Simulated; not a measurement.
# How long does r²SCAN take for C3H2Be?

C3H2Be (SMILES [BeH][C]#C[CH]) has 6 atoms, and is taken here as neutral and with spin multiplicity 1. A run at the r²SCAN-D4/def2-SVP level (61 basis functions) took 2.3 s, on 1 thread of an Intel Xeon at 2.5 GHz (Skylake/Cascade Lake).

Neighbour distances: C–C 1.27 to 1.29 Å, Be–C 1.65 Å, C–H 1.07 Å, Be–H 1.27 Å. Single points, run with an electronic-structure code. Each run used 1 thread of an Intel Xeon at 2.5 GHz (Skylake/Cascade Lake).
- r²SCAN-D4 (def2-SVP, 61 functions; no search from other starts): 2.3 s; energy −129.88646 hartree
- HF (STO-3G, 22 functions): 0.44 s; energy −127.58165 hartree

No cost ratio is given, since the runs differ in settings.

The r²SCAN-D4/def2-SVP run was launched with `dft run input.yaml --threads 1 --pin off --max-ram 2610MiB --events-out events.jsonl --progress --plain --runs-dir runs`.

Each time is the wall time of a single run on a shared host, where other jobs can slow it. The times of the program are those of a development build of December 2026. Unless noted, its times include a search for a lower state from other starts. The results hold for the settings shown, and need not be converged.
